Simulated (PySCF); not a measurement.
Timings for C14H14O6: PBE, B3LYP and more

C14H14O6 (SMILES CC1=CC(O)(CC(=O)Oc2cc(C)cc(O)c2)OC1=O) has 34 atoms, and is taken here as neutral and with spin multiplicity 1. An NMR calculation at the B3LYP/pcSseg-1 level (410 basis functions) needed 4.8 min in PySCF, on 1 thread of an Intel Xeon Platinum 8375C (Ice Lake). Every run below took under ten minutes.

Neighbour distances: C–O 1.20 to 1.44 Å, C–C 1.33 to 1.55 Å, O–H 0.97 to 0.98 Å, C–H 1.07 to 1.09 Å. NMR calculations, computed with PySCF 2.14.0 (with in-house routines). Settings: pcSseg-1 (410 functions); density fitting. Each one ran with 1 thread of an Intel Xeon Platinum 8375C (Ice Lake).

Method  Mean C shielding (ppm)  Mean H shielding (ppm)  HOMO–LUMO gap (eV)  Wall time
PBE     65.5                    27.59                   3.22                6.0 min
B3LYP   62.4                    27.76                   4.78                4.8 min
PBE0    68.4                    27.61                   5.20                4.9 min

On like hardware and at like settings, B3LYP took about 0.80 times as long as PBE. A ratio under one can come from fewer iterations or a quieter host. No ratio to PBE is drawn for PBE0, because of possibly different loads on the hosts.

Each time is the wall time of a single run on a shared host, where other jobs can slow it. The results hold for the settings shown, and need not be converged.
